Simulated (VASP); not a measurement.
# PbCl3: results and run times by method

The system is a crystal of composition PbCl3. A run at the r²SCAN level (16 atoms, 5×5×3 k mesh) finished in 79 min in VASP, with 1 MPI rank on an AMD EPYC (Zen 5).

Cell: 16 atoms, space group P6_3/mmc, edges of 8.373, 8.373 and 13.981 Å, angles of 90°, 90° and 120°, 53.05 Å³ per atom. Single points with forces and stress, computed with VASP 6.6.1. Settings: plane waves to 520 eV with PAW (Cl, Pb_d); a 5×5×3 k mesh; no spin polarisation.
- LDA (also field gradients): 29 min with 1 MPI rank on an Intel Xeon; gap 0.05 eV, pressure −3.2 GPa, largest force 0.489 eV/Å
- PBE: 22 min with 1 MPI rank on an Intel Xeon; gap 0.05 eV, pressure −1.7 GPa, largest force 0.015 eV/Å
- r²SCAN (also field gradients): 79 min with 1 MPI rank on an AMD EPYC (Zen 5); gap 0.05 eV, pressure −2.3 GPa, largest force 0.170 eV/Å

No ratio to PBE is drawn for r²SCAN, since the runs differ in hardware and settings. The time of r²SCAN includes a first step with PBE, which took 16 min.

Each step of the r²SCAN run was launched with `mpirun -np 1 vasp_std > vasp.out`.

Times are wall-clock times, each measured once on a shared host, where other jobs can slow it. Gaps are read on the k mesh, which can miss the band edges. The results hold for the settings shown, and need not be converged.
